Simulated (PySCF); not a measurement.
# What PBE and CCSD(T) cost for C2H13HfNO4Si

C2H13HfNO4Si has 22 atoms, and is taken here as neutral and with spin multiplicity 1. A run at the CCSD(T)/def2-SVP level (213 basis functions) needed 26 min in PySCF, on 4 threads of an Intel Xeon Platinum 8488C (Sapphire Rapids).

Neighbour distances include: Hf–Si 3.11 Å, Hf–O 1.92 to 2.09 Å, Si–O 1.79 Å, Si–N 1.92 Å. The geometry comes from a search for a transition state. Single points, computed with PySCF 2.14.0. Settings: density fitting; core potential. Hardware for each run: 4 threads of an Intel Xeon Platinum 8488C (Sapphire Rapids).

| Method | Basis | Energy (hartree) | Correlation energy (hartree) | HOMO–LUMO gap (eV) | Dipole (D) | Wall time | Notes |
| --- | --- | --- | --- | --- | --- | --- | --- |
| PBE-D4 | def2-TZVPP (497 functions) | −777.03677 | – | 4.31 | 1.33 | 62 s |  |
| SVWN5 | def2-TZVPP (497 functions) | −773.03040 | – | 4.24 | 1.24 | 45 s |  |
| r²SCAN-D4 | def2-TZVPP (497 functions) | −777.43141 | – | 5.03 | 1.30 | 94 s |  |
| B3LYP-D4 | def2-TZVPP (497 functions) | −777.73125 | – | 5.80 | 1.25 | 59 s |  |
| PBE0-D4 | def2-TZVPP (497 functions) | −777.04323 | – | 6.27 | 1.22 | 57 s |  |
| ωB97M-V | def2-TZVPP (497 functions) | −777.38830 | – | 9.60 | 1.29 | 3.4 min |  |
| B2PLYP | def2-TZVPP (497 functions) | −777.11588 | – | – | – | 58 s | 12 frozen orbitals |
| MP2 | def2-TZVPP (497 functions) | −776.08596 | −2.02862 | – | – | 26 s | 12 frozen orbitals |
| CCSD(T) | def2-SVP (213 functions) | −775.09617 | −1.69015 | – | – | 26 min | 12 frozen orbitals |

On like hardware and at like settings, ωB97M-V/def2-TZVPP took about 3.2 times as long as PBE-D4/def2-TZVPP, B2PLYP/def2-TZVPP about as long and MP2/def2-TZVPP about 0.41 times. A ratio under one can come from fewer iterations or a quieter host. No ratio to PBE-D4/def2-TZVPP is drawn for PBE0-D4/def2-TZVPP or CCSD(T)/def2-SVP, because of different settings or possibly different loads on the hosts.

The CCSD(T)/def2-SVP run was launched with `python input.py`.

Each time is the wall time of a single run on a host shared with other jobs, which makes it rough. The results hold for the settings shown, and need not be converged.
